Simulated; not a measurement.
# Timings for CH2BBrO2: r²SCAN0 and B3LYP

CH2BBrO2 has 7 atoms, and is taken here with a charge of −1 and with spin multiplicity 2. A run at the B3LYP-D3(BJ)/def2-SVPD level (143 basis functions) finished in 14 s, on 4 threads of an Arm Neoverse V1. Every run below took under a minute.

Neighbour distances include: C–Br 1.92 Å, C–O 1.48 Å, B–O 1.33 to 1.35 Å, B–C 1.50 Å. Single points, computed with an electronic-structure code. Settings: unrestricted. Hardware for each run: 4 threads of an Arm Neoverse V1.

| Method | Basis | Energy (hartree) | Wall time |
| --- | --- | --- | --- |
| B3LYP-D3(BJ) | def2-SVPD (143 functions) | −2788.37029 | 14 s |
| r²SCAN0 | 6-31G (67 functions) | −2788.10780 | 4.5 s |

No ratio is drawn from the two times, since the runs differ in settings.

The B3LYP-D3(BJ)/def2-SVPD run was launched with `dft run in.yaml --threads 4 --pin off --events-out ev --progress --plain --max-ram 10444MiB`.

Times are wall-clock times, each measured once on a shared host, where other jobs can slow it. The program was a development build of December 2026, and later builds may differ in speed. Unless noted, its times include a search for a lower state from other starts. Results belong to these settings; their convergence is not shown here.
